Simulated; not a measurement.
# The cost of calculations on AgF3

The system is a periodic cell of composition AgF3. A relaxation of cell and atoms at the r²SCAN level (24 atoms, 6×6×2 k mesh) needed 4.1 min, on 4 threads of an Arm Neoverse V2.

Starting cell: 24 atoms, space group P6_122, edges of 5.198, 5.198 and 15.579 Å, angles of 90°, 90° and 120°, 15.19 Å³ per atom. Relaxations of cell and atoms, run with an electronic-structure code. Settings: a 6×6×2 k mesh; no spin polarisation.

| Method | Basis | Relaxed volume (Å³/atom) | Gap (eV) | Wall time | Hardware |
| --- | --- | --- | --- | --- | --- |
| PBE | PAW, 420 eV | 15.36 | 0.68 | 11 min | 1 thread, Arm Neoverse V1 |
| r²SCAN | PAW, 500 eV | 14.08 | 0.67 | 4.1 min | 4 threads, Arm Neoverse V2 |

No ratio is drawn from the two times, since the runs differ in hardware and settings.

The r²SCAN run was launched with `dft run input.yaml --threads 4 --pin off --max-ram 8192MiB --backend cpu --events-out ev --progress --plain --runs-dir out`.

Times are wall-clock times, each measured once on a host shared with other jobs, which makes it rough. The times of the program are those of a development build of December 2026. Gaps are read on the k mesh, which can miss the band edges. Results belong to these settings; their convergence is not shown here.
